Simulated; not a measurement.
Timings for GaAlSiH5F: r²SCAN, CCSD(T) and more

GaAlSiH5F has 9 atoms, and is taken here as neutral and with spin multiplicity 1. A run at the CCSD(T)/def2-SVP level (107 basis functions) finished in 4.8 s, on 2 threads of an Intel Xeon 6975P-C (Granite Rapids). Every run below took under ten seconds.

Neighbour distances include: Ga–Al 2.92 Å, Ga–F 2.09 Å, Al–Si 2.45 Å, Al–F 1.82 Å. Single points, computed with an electronic-structure code. Hardware for each run: 2 threads of an Intel Xeon 6975P-C (Granite Rapids).

Method   Basis                       Energy (hartree)  Correlation energy (hartree)  HOMO–LUMO gap (eV)  Dipole (D)  Wall time  Notes
PBE0     def2-TZVPD (225 functions)  −2559.16582       –                             5.03                3.16        5.1 s      also forces
MP2      def2-TZVPP (233 functions)  −2557.26224       −0.67839                      –                   –           3.6 s      20 frozen orbitals
CCSD(T)  def2-SVP (107 functions)    −2556.63816       −0.61586                      –                   –           4.8 s      20 frozen orbitals

No ratio to PBE0/def2-TZVPD is drawn for MP2/def2-TZVPP or CCSD(T)/def2-SVP, since the runs differ in settings.

Another geometry was used too. Neighbour distances include: Ga–Al 2.83 Å, Ga–F 2.18 Å, Al–Si 2.40 Å, Al–F 1.80 Å. Single point, run with an electronic-structure code. Settings: def2-SVP (107 functions); no search from other starts. r²SCAN-D4 took 1.1 s on 2 threads of an Intel Xeon 6975P-C (Granite Rapids). Result: energy −2559.08025 hartree, HOMO–LUMO gap 4.35 eV.

The CCSD(T)/def2-SVP run was launched with:
    dft run input.yaml --threads 2 --pin off --max-ram 4350MiB --events-out events.jsonl --progress --plain --runs-dir runs

Times are wall-clock times, each measured once on a shared host, where other jobs can slow it. The program was a development build of December 2026, and later builds may differ in speed. Unless noted, its times include a search for a lower state from other starts. Results belong to these settings; their convergence is not shown here.
